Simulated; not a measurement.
# Timings for CH12N2Si: PBE, CCSD(T) and more

CH12N2Si has 16 atoms, and is taken here as neutral and with spin multiplicity 1. A run at the CCSD(T)/def2-TZVPP level (303 basis functions) needed 2.5 min, on 8 threads of an Arm Neoverse V1. Every run below took under five minutes.

Neighbour distances include: Si–N 1.73 Å, Si–C 1.86 Å, Si–H 1.49 to 1.50 Å, N–H 1.01 to 1.02 Å. No bond of normal length joins CH7NSi, H2 and NH3, which come within 2.26 Å. The geometry need not be a minimum. Single points, computed with an electronic-structure code. Hardware for each run: 8 threads of an Arm Neoverse V1.

| Method | Basis | Energy (hartree) | Correlation energy (hartree) | HOMO–LUMO gap (eV) | Wall time | Notes |
| --- | --- | --- | --- | --- | --- | --- |
| BLYP-D4 | def2-TZVPP (303 functions) | −444.34455 | – | – | 1.6 s |  |
| PBE-D4 | def2-TZVPP (303 functions) | −444.05320 | – | – | 1.4 s |  |
| B97M-V | def2-TZVPP (303 functions) | −444.31704 | – | – | 6.0 s |  |
| r²SCAN-D4 | def2-TZVPP (303 functions) | −444.29039 | – | – | 2.6 s |  |
| HF | STO-3G (36 functions) | −437.41742 | – | – | 0.10 s |  |
| B3LYP-D4 | def2-TZVPP (303 functions) | −444.46496 | – | – | 1.9 s |  |
| PBE0-D4 | def2-TZVPP (303 functions) | −444.10445 | – | 8.16 | 2.0 s |  |
| ωB97M-V | def2-TZVPP (303 functions) | −444.28853 | – | – | 6.0 s |  |
| B2PLYP | def2-TZVPP (303 functions) | −444.15188 | – | – | 3.5 s | 8 frozen orbitals |
| MP2 | def2-QZVPP (601 functions) | −443.64296 | −0.85564 | – | 17 s | 8 frozen orbitals |
| RPA@PBE | def2-TZVPP (303 functions) | −444.10767 | −1.38396 | – | 4.5 s | 8 frozen orbitals |
| CCSD(T) | def2-TZVPP (303 functions) | −443.65866 | −0.88899 | – | 2.5 min | 8 frozen orbitals |

With matching settings and hardware, B2PLYP/def2-TZVPP took about 2.5 times as long as PBE-D4/def2-TZVPP, RPA@PBE/def2-TZVPP about 3.2 times and CCSD(T)/def2-TZVPP about 110 times. No ratio to PBE-D4/def2-TZVPP is drawn for MP2/def2-QZVPP, since the runs differ in settings.

The CCSD(T)/def2-TZVPP run was launched with `dft run in.yaml --threads 8 --pin off --events-out ev --progress --plain --max-ram 19148MiB`.

Times are wall-clock times, each measured once on a shared host, where other jobs can slow it. The program was a development build of December 2026, and later builds may differ in speed. Unless noted, its times include a search for a lower state from other starts. The results hold for the settings shown, and need not be converged.
